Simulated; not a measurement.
# How long does CCSD(T) take for CH4OSi2?

CH4OSi2 has 8 atoms, and is taken here as neutral and with spin multiplicity 1. A run at the CCSD(T)/def2-TZVPP level (202 basis functions) needed 20 s, on 2 threads of an AMD EPYC 9R45 (Zen 5). Every run below took under a minute.

Neighbour distances include: Si–Si 2.25 Å, Si–O 1.65 Å, Si–C 1.85 to 1.97 Å, Si–H 1.48 Å. Single points, computed with an electronic-structure code. Settings: def2-TZVPP (202 functions). Each run used 2 threads of an AMD EPYC 9R45 (Zen 5).
- PBE-D4: 0.90 s; energy −694.32826 hartree
- r²SCAN-D4: 1.8 s; energy −694.63505 hartree
- B3LYP-D4: 1.2 s; energy −694.79999 hartree
- PBE0-D4: 1.3 s; energy −694.38154 hartree, HOMO–LUMO gap 3.52 eV
- ωB97M-V: 3.7 s; energy −694.66760 hartree
- CCSD(T) (12 frozen orbitals): 20 s; energy −693.63738 hartree, correlation energy −0.69808 hartree

With matching settings and hardware, ωB97M-V took about 2.1 times as long as r²SCAN-D4, and CCSD(T) about 11 times.

The CCSD(T) run was launched with `dft run in.yaml --threads 2 --pin off --events-out ev --progress --plain --max-ram 4352MiB`.

Times are wall-clock times, each measured once on a host shared with other jobs, which makes it rough. The times of the program are those of a development build of December 2026. Unless noted, its times include a search for a lower state from other starts. The results hold for the settings shown, and need not be converged.
